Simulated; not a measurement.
# What PBEsol and HSE06 cost for BeIn31As32

The system is a supercell of composition BeIn31As32. A run at the HSE06 level (64 atoms, 1×1×1 shifted k mesh) finished in 3.6 min, on one NVIDIA GB300 GPU and 8 threads of an Arm Neoverse V2. Every run below took under five minutes.

Cell: 64 atoms, edges of 12.175 Å, angles of 90°, 28.20 Å³ per atom. Single point with forces, populations and analysis of states, run with an electronic-structure code. Settings: plane waves to 420 eV with PAW; a 1×1×1 shifted k mesh; spin-polarised; symmetry off. HSE06 took 3.6 min on one NVIDIA GB300 GPU and 8 threads of an Arm Neoverse V2. Result: largest force 0.149 eV/Å.

At one k point in this cell, the results of HSE06 may be off.

Starting cell: 64 atoms, edges of 12.175 Å, angles of 90°, 28.20 Å³ per atom. Its atoms' positions may differ from those above. Relaxation of the atoms, computed with an electronic-structure code. Further output: populations. Settings: plane waves to 420 eV with PAW; a 1×1×1 shifted k mesh; spin-polarised; symmetry off. PBEsol took 23 s on one NVIDIA GB300 GPU and 8 threads of an Arm Neoverse V2. Result: no gap, net moment 0.19 μB.

The HSE06 run was launched with `dft run in.yaml --threads 8 --pin off --max-ram 118750MiB --runs-dir r --events-out ev --progress --plain --backend cuda --devices 0,`.

Each time is the wall time of a single run on a shared host, where other jobs can slow it. Other jobs may have used the GPU too. The times of the program are those of a development build of December 2026. With spin, its times can include a search for a lower state. The 1×1×1 mesh is coarse, and a denser one would cost more. Results belong to these settings; their convergence is not shown here.
